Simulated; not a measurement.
# How long does r²SCAN take for Zr3ZnN3?

The system is a crystal of composition Zr3ZnN3. A run at the r²SCAN level (7 atoms, 12×12×12 k mesh) finished in 3.2 min, on 1 thread of an AMD EPYC 7R43 (Zen 3).

Cell: 7 atoms, space group R3m, edges of 10.360 Å, angles of 17.9°, 13.15 Å³ per atom. Single points with forces and stress, computed with an electronic-structure code. Settings: a 12×12×12 k mesh; no spin polarisation. Hardware for each run: 1 thread of an AMD EPYC 7R43 (Zen 3).
- PBE (plane waves to 420 eV with PAW; also bands on a path, DOS, Bader charges, populations and fields on a grid): 6.2 min; no gap, pressure 0.0 GPa, largest force 0.006 eV/Å
- r²SCAN (plane waves to 500 eV with PAW): 3.2 min; no gap, pressure −1.7 GPa, largest force 0.222 eV/Å

No ratio is drawn from the two times, since the runs differ in settings.

The r²SCAN run was launched with `dft run input.yaml --threads 1 --pin off --max-ram 2560MiB --backend cpu --events-out ev --progress --plain --runs-dir out`.

Each time is the wall time of a single run on a host shared with other jobs, which makes it rough. The times of the program are those of a development build of December 2026. Results belong to these settings; their convergence is not shown here.
